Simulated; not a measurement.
# The cost of calculations on CF

CF has 2 atoms, and is taken here with a charge of −1 and with spin multiplicity 1. A run at the CCSDT(Q)/aug-cc-pVDZ level (46 basis functions) took 38 s, on 1 thread of an Arm Neoverse V1.

Neighbour distances: C–F 1.40 Å. Single points, computed with an electronic-structure code. Each one ran with 1 thread of an Arm Neoverse V1.

| Method | Basis | Energy (hartree) | Correlation energy (hartree) | Wall time | Notes |
| --- | --- | --- | --- | --- | --- |
| PBE | aug-cc-pVDZ (46 functions) | −137.67079 | – | 4.2 s | unrestricted |
| r²SCAN | aug-cc-pVDZ (46 functions) | −137.74820 | – | 7.5 s | unrestricted |
| HF | aug-cc-pVDZ (46 functions) | −137.16714 | – | 0.54 s | unrestricted |
| B3LYP | aug-cc-pVDZ (46 functions) | −137.81473 | – | 2.5 s | unrestricted |
| PBE0 | aug-cc-pVDZ (46 functions) | −137.66599 | – | 2.1 s | unrestricted |
| ωB97M-V | aug-cc-pVDZ (46 functions) | −137.76752 | – | 6.0 s | unrestricted |
| PBE-QIDH | aug-cc-pVDZ (46 functions) | −137.61477 | – | 1.8 s | 2 frozen orbitals; unrestricted |
| MP2 | 6-31G* (30 functions) | −137.32318 | −0.27166 | 0.09 s | 2 frozen orbitals; unrestricted; no search from other starts; density fitting |
| RPA@PBE | aug-cc-pVDZ (46 functions) | −137.64062 | −0.49973 | 6.0 s | 2 frozen orbitals; unrestricted |
| SC-NEVPT2(4,3) | def2-SVP (28 functions) | −137.26117 | – | 0.39 s |  |
| CCSD(T) | aug-cc-pVDZ (46 functions) | −137.47872 | −0.36140 | 0.81 s | 2 frozen orbitals |
| CCSDT(Q) | aug-cc-pVDZ (46 functions) | −137.48733 | −0.37001 | 38 s | 2 frozen orbitals |

No ratio to PBE/aug-cc-pVDZ is drawn for the higher levels, because of different settings or searches for a lower state. The highest filled level lies above zero in at least one run, where the extra charge is then held only by the finite basis. ⟨S²⟩ of the unrestricted determinant reaches 1.02, against 0.00 for a pure spin state. CCSDT(Q)/aug-cc-pVDZ lies 8.61 millihartree below CCSD(T)/aug-cc-pVDZ.

The CCSDT(Q)/aug-cc-pVDZ run was launched with `dft run in.yaml --threads 1 --pin off --events-out ev --progress --plain --max-ram 2393MiB`.

Each time is the wall time of a single run on a shared host, where other jobs can slow it. The times of the program are those of a development build of December 2026. Unless noted, its times include a search for a lower state from other starts. Results belong to these settings; their convergence is not shown here.
